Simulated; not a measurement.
# Al2H2O2F4: results and run times by method

Al2H2O2F4 has 10 atoms, and is taken here with a charge of +1 and with spin multiplicity 2. A run at the PBE0/def2-SVPD level (202 basis functions) needed 1.9 min, on 2 threads of an Intel Xeon Platinum 8259CL (Cascade Lake). Every run below took under five minutes.

Neighbour distances: Al–Al 2.79 Å, Al–F 1.66 Å, Al–O 1.83 Å, O–H 0.96 Å. Single point, run with an electronic-structure code. Settings: def2-SVPD (202 functions); unrestricted. PBE0 took 1.9 min on 2 threads of an Intel Xeon Platinum 8259CL (Cascade Lake). Result: energy −1034.62148 hartree.

Another geometry was used too. Neighbour distances: Al–Al 2.72 Å, Al–F 1.67 to 1.74 Å, Al–O 1.69 to 1.92 Å, O–H 0.88 to 1.03 Å. The geometry need not be a minimum. Single point with forces, run with an electronic-structure code. Settings: pcseg-2 (276 functions); unrestricted; density fitting. B97M-V took 1.9 min on 4 threads of an Arm Neoverse V2. Result: energy −1035.87758 hartree.

The PBE0/def2-SVPD run was launched with `dft run input.yaml --threads 2 --pin off --max-ram 6090MiB --events-out events.jsonl --progress --plain --runs-dir runs`.

Times are wall-clock times, each measured once on a shared host, where other jobs can slow it. The times of the program are those of a development build of December 2026. Unless noted, its times include a search for a lower state from other starts. The results hold for the settings shown, and need not be converged.
